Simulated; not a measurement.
The cost of calculations on C2H6B4

C2H6B4 has 12 atoms, and is taken here as neutral and with spin multiplicity 3, which need not be its ground state. A run at the PBE0-D4/def2-TZVP level (222 basis functions) finished in 15 s, on 4 threads of an Arm Neoverse V2.

Neighbour distances: B–C 1.63 Å, B–B 1.72 Å, C–H 1.10 Å, B–H 1.20 Å. Single points, run with an electronic-structure code. Settings: def2-TZVP (222 functions); unrestricted; no search from other starts. Each one ran with 4 threads of an Arm Neoverse V2.

Method     Energy (hartree)  Wall time  Notes
PBE-D4     −178.82424        8.5 s      started from an earlier run
r²SCAN-D4  −178.98004        32 s       started from an earlier run
PBE0-D4    −178.86157        15 s

No ratio to PBE-D4 is drawn for r²SCAN-D4 or PBE0-D4, because of different settings or a start from an earlier run.

The PBE0-D4 run was launched with:
    dft run in.yaml --threads 4 --pin off --events-out ev --progress --plain --max-ram 8704MiB

Times are wall-clock times, each measured once on a shared host, where other jobs can slow it. The program was a development build of December 2026, and later builds may differ in speed. Results belong to these settings; their convergence is not shown here.
